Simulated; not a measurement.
# How long does MP2 take for Cu7?

Cu7 has 7 atoms, and is taken here with a charge of +1 and with spin multiplicity 1. A run at the MP2/def2-TZVP level (315 basis functions) finished in 34 s, on 4 threads of an Arm Neoverse V2, building on an earlier run. Every run below took under a minute.

Neighbour distances: Cu–Cu 2.31 to 2.44 Å. Single points, computed with an electronic-structure code. Settings: def2-TZVP (315 functions); no search from other starts; started from an earlier run. Each one ran with 4 threads of an Arm Neoverse V2.
- PBE-D4 (also forces): 14 s; energy −11481.97196 hartree, HOMO–LUMO gap 1.29 eV
- r²SCAN-D4: 25 s; energy −11483.54794 hartree, HOMO–LUMO gap 1.49 eV
- PBE0-D4: 33 s; energy −11481.90304 hartree, HOMO–LUMO gap 2.68 eV
- PBE-QIDH (63 frozen orbitals): 47 s; energy −11479.87891 hartree
- MP2 (63 frozen orbitals): 34 s; energy −11475.46690 hartree, correlation energy −3.09120 hartree

No ratio to PBE-D4 is drawn for the higher levels, since the runs differ in settings.

The MP2 run was launched with `dft run in.yaml --threads 4 --pin off --events-out ev --progress --plain --max-ram 4787MiB`.

Times are wall-clock times, each measured once on a host shared with other jobs, which makes it rough. The times of the program are those of a development build of December 2026. Results belong to these settings; their convergence is not shown here.
